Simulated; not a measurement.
# Ga2N2H3Br at 2 levels of theory: results, times and hardware

Ga2N2H3Br has 8 atoms, and is taken here as neutral and with spin multiplicity 1. A run at the r²SCAN-D4/def2-SVP level (139 basis functions) finished in 7.5 s, on 2 threads of an Intel Xeon at 2.5 GHz (Skylake/Cascade Lake). Every run below took under a minute.

Neighbour distances: Ga–Br 2.49 Å, Ga–N 2.09 to 2.29 Å, N–N 1.50 Å, N–H 1.02 to 1.03 Å. No bond of normal length joins GaBr and GaN2H3, which come within 2.46 Å. Single points, computed with an electronic-structure code. Each one ran with 2 threads of an Intel Xeon at 2.5 GHz (Skylake/Cascade Lake).
- r²SCAN-D4 (def2-SVP, 139 functions; no search from other starts): 7.5 s; energy −6534.24917 hartree
- HF (STO-3G, 67 functions): 17 s; energy −6455.58879 hartree

No ratio is drawn from the two times, since the runs differ in settings.

The r²SCAN-D4/def2-SVP run was launched with `dft run input.yaml --threads 2 --pin off --max-ram 4350MiB --events-out events.jsonl --progress --plain --runs-dir runs`.

Times are wall-clock times, each measured once on a shared host, where other jobs can slow it. The times of the program are those of a development build of December 2026. Unless noted, its times include a search for a lower state from other starts. Results belong to these settings; their convergence is not shown here.
